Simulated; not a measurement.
# Bi2Te: results and run times by method

Bi2Te has 3 atoms, and is taken here as neutral and with spin multiplicity 1. A run at the CCSD(T)/def2-TZVPP level (150 basis functions) needed 23 s, on 4 threads of an AMD EPYC 9B14, building on an earlier run.

Neighbour distances: Bi–Bi 2.76 Å, Bi–Te 2.91 Å. Single points, run with an electronic-structure code. Settings: no search from other starts; core potential; started from an earlier run. Each one ran with 4 threads of an AMD EPYC 9B14.

| Method | Basis | Energy (hartree) | Correlation energy (hartree) | HOMO–LUMO gap (eV) | Wall time | Notes |
| --- | --- | --- | --- | --- | --- | --- |
| LDA | def2-TZVP (150 functions) | −696.46968 | – | 0.38 | 0.55 s |  |
| PBE-D4 | def2-TZVP (150 functions) | −697.45383 | – | 0.43 | 0.85 s |  |
| r²SCAN-D4 | def2-TZVP (150 functions) | −697.69406 | – | 0.57 | 1.8 s |  |
| HSE06-D4 | def2-TZVP (150 functions) | −697.40716 | – | 1.06 | 1.5 s |  |
| LC-ωPBE | def2-TZVP (150 functions) | −697.44877 | – | 5.48 | 1.4 s |  |
| ωB97X-V | def2-TZVP (150 functions) | −697.29355 | – | 5.25 | 3.2 s |  |
| MP2 | def2-TZVP (150 functions) | −695.52361 | −1.33212 | – | 2.0 s | 12 frozen orbitals |
| RPA@PBE | def2-TZVP (150 functions) | −695.76741 | −1.61881 | – | 4.8 s | 12 frozen orbitals |
| CCSD(T) | def2-TZVPP (150 functions) | −695.45594 | −1.26445 | – | 23 s | 12 frozen orbitals |

No ratio to PBE-D4/def2-TZVP is drawn for the higher levels, because of different settings or a start from an earlier run.

The CCSD(T)/def2-TZVPP run was launched with `dft run in.yaml --threads 4 --pin off --events-out ev --progress --plain --max-ram 3916MiB`.

Each time is the wall time of a single run on a shared host, where other jobs can slow it. The times of the program are those of a development build of December 2026. Results belong to these settings; their convergence is not shown here.
